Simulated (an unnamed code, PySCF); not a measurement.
# Timings for C3H6FN: r²SCAN and more

C3H6FN (SMILES FCC1CN1) has 11 atoms, and is taken here as neutral and with spin multiplicity 1. A TDDFT calculation at the PBE0/def2-SVPD level (151 basis functions) finished in PySCF, on 1 thread of an Arm Neoverse V1.

Neighbour distances include: C–F 1.38 Å, C–N 1.44 Å, C–C 1.48 to 1.51 Å, N–H 1.01 Å. Single points, computed with the unnamed code. Each run used 2 threads of an Intel Xeon at 2.7 GHz.

| Method | Basis | Energy (hartree) | Wall time | Notes |
| --- | --- | --- | --- | --- |
| r²SCAN-D4 | def2-SVP (100 functions) | −272.11751 | 2.2 s | no search from other starts |
| HF | STO-3G (31 functions) | −267.42481 | 0.35 s |  |

No ratio is drawn from the two times, since the runs differ in settings.

Neighbour distances include: C–F 1.38 Å, C–N 1.44 Å, C–C 1.48 to 1.51 Å, N–H 1.01 Å. TDDFT calculation with polarisability and fields on a grid, run with PySCF 2.14.0 (with in-house routines). Settings: def2-SVPD (151 functions); density fitting; PBE0 (6 singlets and 2 triplets) on 1 thread of an Arm Neoverse V1. Result: lowest singlet excitation 6.78 eV, HOMO–LUMO gap 8.20 eV.

The r²SCAN-D4/def2-SVP run was launched with `dft run input.yaml --threads 2 --pin off --max-ram 4350MiB --events-out events.jsonl --progress --plain --runs-dir runs`.

Each time is the wall time of a single run on a shared host, where other jobs can slow it. The unnamed code was a development build of December 2026, and later builds may differ in speed. Unless noted, its times include a search for a lower state from other starts. Results belong to these settings; their convergence is not shown here.
